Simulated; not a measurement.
# How long does PBE0 take for B2H3F3?

B2H3F3 has 8 atoms, and is taken here as neutral and with spin multiplicity 3, which need not be its ground state. A run at the PBE0-D4/def2-TZVP level (173 basis functions) needed 7.0 s, on 4 threads of an Arm Neoverse V1. Every run below took under ten seconds.

Neighbour distances: B–F 1.33 to 1.34 Å, B–B 1.81 Å, B–H 1.20 to 1.38 Å. Single points, computed with an electronic-structure code. Settings: def2-TZVP (173 functions); unrestricted; no search from other starts. Each one ran with 4 threads of an Arm Neoverse V1.

| Method | Energy (hartree) | Wall time | Notes |
| --- | --- | --- | --- |
| PBE-D4 | −350.69299 | 3.0 s | started from an earlier run |
| r²SCAN-D4 | −350.89634 | 5.5 s | started from an earlier run |
| PBE0-D4 | −350.68480 | 7.0 s |  |

No ratio to PBE-D4 is drawn for r²SCAN-D4 or PBE0-D4, because of different settings or a start from an earlier run.

The PBE0-D4 run was launched with `dft run in.yaml --threads 4 --pin off --events-out ev --progress --plain --max-ram 3916MiB`.

Times are wall-clock times, each measured once on a shared host, where other jobs can slow it. The program was a development build of December 2026, and later builds may differ in speed. Results belong to these settings; their convergence is not shown here.
